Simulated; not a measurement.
# CH7FGeSi: results and run times by method

CH7FGeSi has 11 atoms, and is taken here with a charge of +1 and with spin multiplicity 2. A run at the B97/def2-TZVPP level (250 basis functions) took 28 s, on 4 threads of an Arm Neoverse V1. Every run below took under a minute.

Neighbour distances include: Ge–Si 2.38 Å, Ge–C 1.96 Å, Si–F 1.61 Å, Ge–H 1.54 Å. Single point, run with an electronic-structure code. Settings: def2-SVP (113 functions); unrestricted. r²SCANh took 25 s on 4 threads of an Arm Neoverse V1. Result: energy −2507.76165 hartree.

Another geometry was used too. Neighbour distances include: Ge–Si 2.09 Å, Ge–C 2.24 Å, Si–F 1.98 Å, Ge–H 1.47 to 1.57 Å. The geometry need not be a minimum. Single point with forces, run with an electronic-structure code. Settings: def2-TZVPP (250 functions); unrestricted; density fitting. B97 took 28 s on 4 threads of an Arm Neoverse V1. Result: energy −2508.12211 hartree.

The B97/def2-TZVPP run was launched with `dft run in.yaml --threads 4 --pin off --events-out ev --progress --plain --max-ram 10444MiB`.

Each time is the wall time of a single run on a shared host, where other jobs can slow it. The times of the program are those of a development build of December 2026. Unless noted, its times include a search for a lower state from other starts. The results hold for the settings shown, and need not be converged.
